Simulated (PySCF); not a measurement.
# The cost of calculations on C5H6ClFO2

C5H6ClFO2 (SMILES O=C(O)C(=CCl)CCF) has 15 atoms, and is taken here as neutral and with spin multiplicity 1. A TDDFT calculation at the PBE0/def2-SVPD level (244 basis functions) took 1.7 min in PySCF, on 1 thread of an Arm Neoverse N1. Every run below took under five minutes.

Neighbour distances include: C–Cl 1.70 Å, C–F 1.37 Å, C–O 1.21 to 1.34 Å, C–C 1.34 to 1.53 Å. TDDFT calculations with polarisability, computed with PySCF 2.14.0 (with in-house routines). Settings: density fitting. Each run used 1 thread of an Arm Neoverse N1.
- B97-D (6-311G**, 206 functions; 1 singlet and 5 triplets): 76 s; lowest singlet excitation 4.30 eV, HOMO–LUMO gap 4.04 eV
- PBE0 (def2-SVPD, 244 functions; 6 singlets and 2 triplets; also fields on a grid): 1.7 min; lowest singlet excitation 4.87 eV, HOMO–LUMO gap 5.95 eV

No cost ratio is given, since the runs differ in settings.

Times are wall-clock times, each measured once on a shared host, where other jobs can slow it. Results belong to these settings; their convergence is not shown here.
